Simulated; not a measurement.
# Timings for Mg2S2: PBE, CCSD(T) and more

Mg2S2 has 4 atoms, and is taken here as neutral and with spin multiplicity 1. A run at the CCSD(T)/def2-TZVPP level (148 basis functions) needed 22 s, on 4 threads of an Arm Neoverse V2, building on an earlier run. Every run below took under a minute.

Neighbour distances: S–S 2.17 Å, Mg–S 2.46 Å, Mg–Mg 2.71 Å. Single points, run with an electronic-structure code. Settings: no search from other starts; started from an earlier run. Each one ran with 4 threads of an Arm Neoverse V2.

| Method | Basis | Energy (hartree) | Correlation energy (hartree) | HOMO–LUMO gap (eV) | Dipole (D) | Wall time | Notes |
| --- | --- | --- | --- | --- | --- | --- | --- |
| PBE-D4 | def2-TZVP (138 functions) | −1196.04353 | – | 0.94 | 2.39 | 1.2 s | also forces |
| r²SCAN-D4 | def2-TZVP (138 functions) | −1196.51236 | – | 1.04 | – | 2.8 s |  |
| HSE06-D4 | def2-TZVP (138 functions) | −1196.11062 | – | 1.32 | – | 1.5 s |  |
| PBE0-D4 | def2-TZVP (138 functions) | −1196.13519 | – | 2.01 | – | 1.4 s |  |
| ωB97X-V | def2-TZVP (138 functions) | −1196.40825 | – | 5.06 | – | 3.7 s |  |
| CCSD(T) | def2-TZVPP (148 functions) | −1195.15130 | −0.81512 | – | – | 22 s | 12 frozen orbitals |

No ratio to PBE-D4/def2-TZVP is drawn for the higher levels, since the runs differ in settings.

The CCSD(T)/def2-TZVPP run was launched with `dft run in.yaml --threads 4 --pin off --events-out ev --progress --plain --max-ram 3916MiB`.

Times are wall-clock times, each measured once on a shared host, where other jobs can slow it. The times of the program are those of a development build of December 2026. Results belong to these settings; their convergence is not shown here.
